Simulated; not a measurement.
# AlSiN2 at 2 levels of theory: results, times and hardware

AlSiN2 (SMILES [N]1=[Si]2[N-][Al]12) has 4 atoms, and is taken here with a charge of −1 and with spin multiplicity 3, which need not be its ground state. A run at the CCSD(T)/def2-SVPD level (88 basis functions) finished in 23 s, on 1 thread of an Arm Neoverse V1. Every run below took under a minute.

Neighbour distances: Al–Si 2.49 Å, Si–N 1.75 Å, Al–N 1.87 Å. Single points, computed with an electronic-structure code. Settings: unrestricted. Each one ran with 1 thread of an Arm Neoverse V1.

| Method | Basis | Energy (hartree) | Correlation energy (hartree) | Wall time | Notes |
| --- | --- | --- | --- | --- | --- |
| MP2 | def2-TZVPPD (170 functions) | −640.31719 | −0.53626 | 29 s | 12 frozen orbitals |
| CCSD(T) | def2-SVPD (88 functions) | −639.98152 | −0.51904 | 23 s | 12 frozen orbitals |

No cost ratio is given, since the runs differ in settings. ⟨S²⟩ of the unrestricted determinant reaches 2.30, against 2.00 for a pure spin state. The T1 diagnostic reaches 0.081, so coupled cluster is less dependable here than usual.

The CCSD(T)/def2-SVPD run was launched with `dft run input.yaml --threads 1 --pin off --max-ram 2610MiB --events-out events.jsonl --progress --plain --runs-dir runs`.

Each time is the wall time of a single run on a shared host, where other jobs can slow it. The times of the program are those of a development build of December 2026. Unless noted, its times include a search for a lower state from other starts. The results hold for the settings shown, and need not be converged.
